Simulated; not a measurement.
# CBBrO at 2 levels of theory: results, times and hardware

CBBrO (SMILES [C-2]=[O+][B+]Br) has 4 atoms, and is taken here as neutral and with spin multiplicity 1. A run at the r²SCAN-D4/def2-SVP level (74 basis functions) took 5.8 s, on 1 thread of an Intel Xeon at 2.5 GHz (Skylake/Cascade Lake). Every run below took under ten seconds.

Neighbour distances: B–Br 1.88 Å, C–O 1.19 Å, B–O 1.32 Å. Single points, computed with an electronic-structure code. Each run used 1 thread of an Intel Xeon at 2.5 GHz (Skylake/Cascade Lake).

| Method | Basis | Energy (hartree) | HOMO–LUMO gap (eV) | Wall time | Notes |
| --- | --- | --- | --- | --- | --- |
| r²SCAN-D4 | def2-SVP (74 functions) | −2711.67513 | 0.65 | 5.8 s | no search from other starts |
| HF | STO-3G (33 functions) | −2680.08872 | – | 1.8 s |  |

No ratio is drawn from the two times, since the runs differ in settings. A busy host probably lengthened the run of r²SCAN-D4/def2-SVP.

The r²SCAN-D4/def2-SVP run was launched with `dft run input.yaml --threads 1 --pin off --max-ram 2610MiB --events-out events.jsonl --progress --plain --runs-dir runs`.

Times are wall-clock times, each measured once on a shared host, where other jobs can slow it. The program was a development build of December 2026, and later builds may differ in speed. Unless noted, its times include a search for a lower state from other starts. Results belong to these settings; their convergence is not shown here.
